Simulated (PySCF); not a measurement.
# Timings for C11H14O4: PBE, B3LYP and more

C11H14O4 (SMILES Cc1c(O)cc(C=CCCCO)oc1=O) has 29 atoms, and is taken here as neutral and with spin multiplicity 1. An NMR calculation at the B3LYP/pcSseg-1 level (325 basis functions) finished in 5.6 min in PySCF, on 1 thread of an Intel Xeon Platinum 8259CL (Cascade Lake).

Neighbour distances: C–O 1.21 to 1.41 Å, C–C 1.33 to 1.53 Å, O–H 0.96 to 0.97 Å, C–H 1.08 to 1.10 Å. NMR calculations, computed with PySCF 2.14.0 (with in-house routines). Settings: pcSseg-1 (325 functions); density fitting. Each one ran with 1 thread of an Intel Xeon Platinum 8259CL (Cascade Lake).

| Method | Mean C shielding (ppm) | Mean H shielding (ppm) | HOMO–LUMO gap (eV) | Wall time |
| --- | --- | --- | --- | --- |
| PBE | 79.8 | 28.40 | 2.81 | 14 min |
| B3LYP | 77.3 | 28.60 | 4.19 | 5.6 min |
| PBE0 | 83.5 | 28.47 | 4.54 | 6.3 min |

No ratio to PBE is drawn for B3LYP or PBE0, because of possibly different loads on the hosts. A busy host probably lengthened the runs of PBE, B3LYP and PBE0.

Times are wall-clock times, each measured once on a shared host, where other jobs can slow it. The results hold for the settings shown, and need not be converged.
